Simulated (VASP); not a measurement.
Timings for BaCdBrF: PBE and HSE06

The system is a crystal of composition BaCdBrF. A run at the HSE06 level (8 atoms, 3×3×1 k mesh) took 18 min in VASP, with 1 MPI rank on an AMD EPYC (Zen 5).

Starting cell: 8 atoms, space group P4/nmm, edges of 4.628, 4.628 and 9.845 Å, angles of 90°, 26.36 Å³ per atom. Relaxation of the atoms, run with VASP 6.6.1. Settings: plane waves to 520 eV with PAW (Ba_sv, Br, Cd, F); a 7×7×4 k mesh; no spin polarisation. PBE took 9.7 min with 4 MPI ranks on an Intel Xeon Platinum 8375C (Ice Lake). Result: no gap.

A busy host probably lengthened the run of PBE.

Another cell: 8 atoms, space group P4/nmm, edges of 4.679, 4.679 and 9.952 Å, angles of 90°, 27.23 Å³ per atom. Single point with forces, stress and fields on a grid, run with VASP 6.6.1. Settings: plane waves to 520 eV with PAW (Ba_sv, Br, Cd, F); a 3×3×1 k mesh; no spin polarisation. HSE06 took 18 min with 1 MPI rank on an AMD EPYC (Zen 5). Result: gap 0.03 eV, pressure 2.7 GPa, largest force 3.037 eV/Å.

The forces show that the atoms are well away from equilibrium. The time of HSE06 includes a first step with PBE, which took 31 s.

Each step of the HSE06 run was launched with:
    mpirun -np 1 vasp_std > vasp.out

Each time is the wall time of a single run on a shared host, where other jobs can slow it. Gaps are read on the k mesh, which can miss the band edges. Results belong to these settings; their convergence is not shown here.
